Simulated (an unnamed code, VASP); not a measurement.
GeAs3P at 2 levels of theory: results, times and hardware

The system is a crystal of composition GeAs3P. A relaxation of cell and atoms at the r²SCAN+rVV10 level (5 atoms, 6×6×6 k mesh) took 8.7 min in VASP, with 1 MPI rank on an AMD EPYC (Zen 5).

Starting cell: 5 atoms, space group Pm-3m, edges of 4.699 Å, angles of 90°, 20.76 Å³ per atom. Relaxation of cell and atoms, run with VASP 6.6.1. Settings: plane waves to 550 eV with PAW (As, Ge_d, P); a 6×6×6 k mesh; no spin polarisation. r²SCAN+rVV10 took 8.7 min with 1 MPI rank on an AMD EPYC (Zen 5). Result: relaxed volume 21.07 Å³/atom, no gap.

The time of r²SCAN+rVV10 includes a first relaxation with PBE, which took 64 s.

Starting cell: 5 atoms, space group Pm-3m, edges of 4.928 Å, angles of 90°, 23.94 Å³ per atom. Relaxation of cell and atoms, computed with the unnamed code. Further output: fields on a grid. Settings: plane waves to 420 eV with PAW; a 4×4×4 k mesh; no spin polarisation; PBEsol. Result: relaxed volume 20.76 Å³/atom, no gap.

Each step of the r²SCAN+rVV10 run was launched with:
    mpirun -np 1 vasp_std > vasp.out

Times are wall-clock times, each measured once on a host shared with other jobs, which makes it rough. The unnamed code was a development build of December 2026. The results hold for the settings shown, and need not be converged.
